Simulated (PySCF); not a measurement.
# C3H12AsB: results and run times by method

C3H12AsB (SMILES [BH3-][AsH2+]CCC) has 17 atoms, and is taken here as neutral and with spin multiplicity 1. An NMR calculation at the PBE0/pcSseg-1 level (169 basis functions) took 22 s in PySCF, on 1 thread of an Arm Neoverse V1. Every run below took under a minute.

Neighbour distances include: C–As 1.96 Å, B–As 2.06 Å, C–C 1.52 to 1.53 Å, As–H 1.49 Å. NMR calculations, run with PySCF 2.14.0 (with in-house routines). Settings: density fitting.

| Method | Basis | Mean C shielding (ppm) | Mean H shielding (ppm) | HOMO–LUMO gap (eV) | Wall time | Hardware | Notes |
| --- | --- | --- | --- | --- | --- | --- | --- |
| PBE | 6-311G** (188 functions) | 158.9 | 29.98 | 6.41 | 38 s | 1 thread, Intel Xeon Platinum 8488C (Sapphire Rapids) | also fields on a grid |
| PBE0 | pcSseg-1 (169 functions) | 161.6 | 29.88 | 8.61 | 22 s | 1 thread, Arm Neoverse V1 | also field gradients |

No ratio is drawn from the two times, since the runs differ in hardware and settings.

Each time is the wall time of a single run on a shared host, where other jobs can slow it. The results hold for the settings shown, and need not be converged.
